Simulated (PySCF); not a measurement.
# NdH2O2 at 2 levels of theory: results, times and hardware

NdH2O2 has 5 atoms, and is taken here as neutral and with spin multiplicity 1. A run at the ωB97X level (69 basis functions) needed 5.3 s in PySCF, on 2 threads of an Intel Xeon Platinum 8259CL (Cascade Lake), building on an earlier run. Every run below took under ten seconds.

Neighbour distances: Nd–O 2.20 Å, O–H 0.96 Å. Single points with forces, run with PySCF 2.14.0. Settings: Nd lcecp-0-SVP with ECP50, O def2-SVP, H def2-SVP (69 functions); density fitting; 4 f electrons in the core, outside the multiplicity; started from an earlier run. Each one ran with 2 threads of an Intel Xeon Platinum 8259CL (Cascade Lake).

| Method | Energy (hartree) | HOMO–LUMO gap (eV) | Dipole (D) | Wall time |
| --- | --- | --- | --- | --- |
| r²SCAN | −179.33252 | 4.04 | 3.42 | 7.5 s |
| ωB97X | −179.35994 | 9.31 | 3.66 | 5.3 s |

No ratio is drawn from the two times, because of a start from an earlier run.

The ωB97X run was launched with `OMP_NUM_THREADS=2 python run.py`.

Each time is the wall time of a single run on a host shared with other jobs, which makes it rough. Results belong to these settings; their convergence is not shown here.
